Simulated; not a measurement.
# The cost of calculations on C2F6S

C2F6S has 9 atoms, and is taken here with a charge of +1 and with spin multiplicity 2. A run at the CCSD(T)/def2-TZVPP level (290 basis functions) took 92 s, on one NVIDIA H100 GPU and 2 threads of an AMD EPYC 7R13 (Zen 3). Every run below took under five minutes.

Neighbour distances: C–S 1.82 Å, C–F 1.33 Å. Single points, run with an electronic-structure code. Settings: unrestricted. Each one ran with one NVIDIA H100 GPU and 2 threads of an AMD EPYC 7R13 (Zen 3).

| Method | Basis | Energy (hartree) | Correlation energy (hartree) | Wall time | Notes |
| --- | --- | --- | --- | --- | --- |
| PBE-D4 | def2-TZVPP (290 functions) | −1072.57664 | – | 11 s |  |
| r²SCAN-D4 | def2-TZVPP (290 functions) | −1073.07331 | – | 6.5 s |  |
| B3LYP-D4 | def2-TZVPP (290 functions) | −1073.38433 | – | 13 s |  |
| PBE0-D4 | def2-TZVPP (290 functions) | −1072.58709 | – | 7.5 s |  |
| ωB97M-V | def2-TZVPP (290 functions) | −1073.19390 | – | 14 s |  |
| B2PLYP | def2-TZVPP (290 functions) | −1072.86124 | – | 11 s | 13 frozen orbitals |
| MP2 | def2-QZVPP (526 functions) | −1071.96879 | −2.11020 | 17 s | 13 frozen orbitals |
| CCSD(T) | def2-TZVPP (290 functions) | −1071.83681 | −2.01879 | 92 s | 13 frozen orbitals |

No ratio to PBE-D4/def2-TZVPP is drawn for the higher levels, because of different settings or searches for a lower state.

The CCSD(T)/def2-TZVPP run was launched with `dft run in.yaml --threads 2 --pin off --events-out ev --progress --plain --max-ram 32768MiB --backend cuda --devices 0, --max-vram 18GiB`.

Each time is the wall time of a single run on a shared host, where other jobs can slow it. Other jobs may have used the GPU too. The program was a development build of December 2026, and later builds may differ in speed. Unless noted, its times include a search for a lower state from other starts. The results hold for the settings shown, and need not be converged.
